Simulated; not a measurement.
# The cost of calculations on SiH3TeCl

SiH3TeCl has 6 atoms, and is taken here as neutral and with spin multiplicity 1. A run at the CCSD(T)/def2-TZVPP level (176 basis functions) finished in 57 s, on 2 threads of an Arm Neoverse V2. Every run below took under a minute.

Neighbour distances: Te–Cl 2.65 Å, Si–Te 2.68 Å, Te–H 1.65 to 1.66 Å, Si–H 1.53 Å. Single points, computed with an electronic-structure code. Settings: def2-TZVPP (176 functions); core potential. Each one ran with 2 threads of an Arm Neoverse V2.

| Method | Energy (hartree) | Correlation energy (hartree) | HOMO–LUMO gap (eV) | Wall time | Notes |
| --- | --- | --- | --- | --- | --- |
| PBE-D4 | −1019.10720 | – | – | 2.8 s |  |
| r²SCAN-D4 | −1019.48731 | – | – | 4.2 s |  |
| B3LYP-D4 | −1019.58221 | – | – | 2.6 s |  |
| PBE0-D4 | −1019.18177 | – | 2.25 | 2.7 s |  |
| ωB97M-V | −1019.35515 | – | – | 8.0 s |  |
| CCSD(T) | −1017.91731 | −0.82947 | – | 57 s | 14 frozen orbitals |

With matching settings and hardware, r²SCAN-D4 took about 1.5 times as long as PBE-D4, ωB97M-V about 2.9 times and CCSD(T) about 20 times.

The CCSD(T) run was launched with `dft run in.yaml --threads 2 --pin off --events-out ev --progress --plain --max-ram 4352MiB`.

Times are wall-clock times, each measured once on a host shared with other jobs, which makes it rough. The times of the program are those of a development build of December 2026. Unless noted, its times include a search for a lower state from other starts. Results belong to these settings; their convergence is not shown here.
